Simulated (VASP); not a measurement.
# ThBi: results and run times by method

The system is a crystal of composition ThBi. A run at the HSE06 level (2 atoms, 6×6×6 k mesh) took 67 min in VASP, with 1 MPI rank on an Intel Xeon.

Cell: 2 atoms, space group Fm-3m, edges of 4.595 Å, angles of 60°, 34.30 Å³ per atom. Single points, run with VASP 6.6.1. Settings: a 6×6×6 k mesh; no spin polarisation.

| Method | Basis | Gap (eV) | Pressure (GPa) | Wall time | Hardware |
| --- | --- | --- | --- | --- | --- |
| PBE | PAW (Bi_d, Th), 500 eV | none | 0.0 | 21 s | 1 MPI rank, AMD EPYC (Zen 5) |
| HSE06 | PAW (Bi_d, Th), 400 eV | none | −1.5 | 67 min | 1 MPI rank, Intel Xeon |

No ratio is drawn from the two times, since the runs differ in hardware and settings. The time of HSE06 includes a first step with PBE, which took 14 s.

Each step of the HSE06 run was launched with `mpirun -np 1 vasp_std > vasp.out`.

Times are wall-clock times, each measured once on a shared host, where other jobs can slow it. The results hold for the settings shown, and need not be converged.
